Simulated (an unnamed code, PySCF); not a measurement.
# How long does CCSD(T) take for MoO2Br2?

MoO2Br2 has 5 atoms, and is taken here as neutral and with spin multiplicity 1. A run at the CCSD(T)/def2-SVP level (123 basis functions) needed 19 s in the unnamed code, on 4 threads of an AMD EPYC 7B13 (Zen 3), building on an earlier run.

Neighbour distances: Mo–Br 2.42 Å, Mo–O 1.67 Å. Single points, computed with the unnamed code. Settings: no search from other starts; core potential; started from an earlier run. Each run used 4 threads of an AMD EPYC 7B13 (Zen 3).

| Method | Basis | Energy (hartree) | Correlation energy (hartree) | HOMO–LUMO gap (eV) | Dipole (D) | Wall time | Notes |
| --- | --- | --- | --- | --- | --- | --- | --- |
| BLYP-D4 | def2-TZVP (198 functions) | −5367.30510 | – | 3.35 | – | 2.1 s |  |
| PBE-D4 | def2-TZVP (198 functions) | −5366.38545 | – | 3.42 | – | 1.8 s |  |
| r²SCAN-D4 | def2-TZVP (198 functions) | −5367.20072 | – | 3.73 | 1.43 | 4.2 s | also forces |
| B3LYP-D4 | def2-TZVP (198 functions) | −5367.32679 | – | 4.79 | – | 3.4 s |  |
| PBE0-D4 | def2-TZVP (198 functions) | −5366.47360 | – | 5.23 | – | 3.1 s |  |
| ωB97M-V | def2-TZVP (198 functions) | −5366.80472 | – | 9.27 | – | 8.5 s |  |
| PBE-QIDH | def2-TZVP (198 functions) | −5365.74746 | – | – | – | 6.0 s | 20 frozen orbitals |
| MP2 | def2-TZVP (198 functions) | −5363.85203 | −1.59354 | – | – | 3.6 s | 20 frozen orbitals |
| RPA@PBE | def2-TZVP (198 functions) | −5364.33282 | −2.16821 | – | – | 4.3 s | 20 frozen orbitals |
| CCSD(T) | def2-SVP (123 functions) | −5362.69792 | −1.29283 | – | – | 19 s | 20 frozen orbitals |

No ratio to PBE-D4/def2-TZVP is drawn for the higher levels, because of different settings or a start from an earlier run.

Another geometry was used too. Neighbour distances: Mo–Br 2.34 Å, Mo–O 1.63 Å. Single points with forces, run with PySCF 2.14.0. Hardware for each run: 1 thread of an Intel Xeon at 2.7 GHz.

| Method | Basis | Energy (hartree) | Correlation energy (hartree) | HOMO–LUMO gap (eV) | Dipole (D) | Notes |
| --- | --- | --- | --- | --- | --- | --- |
| SVWN5 | STO-3G (73 functions) | −9165.35385 | – | 3.47 | 0.37 |  |
| TPSS | STO-3G (73 functions) | −9178.22804 | – | 3.62 | 0.57 |  |
| HF | def2-SVP (123 functions) | −5361.39671 | – | 11.19 | 1.20 | core potential |
| PBE0 | def2-SVP (123 functions) | −5365.62073 | – | 5.22 | 1.15 | core potential |
| MP2 | def2-SVP (123 functions) | −5362.70521 | −1.30849 | – | – | 20 frozen orbitals; core potential |

The CCSD(T)/def2-SVP run was launched with `dft run in.yaml --threads 4 --pin off --events-out ev --progress --plain --max-ram 3916MiB`.

Times are wall-clock times, each measured once on a shared host, where other jobs can slow it. The times of the unnamed code are those of a development build of December 2026. Results belong to these settings; their convergence is not shown here.
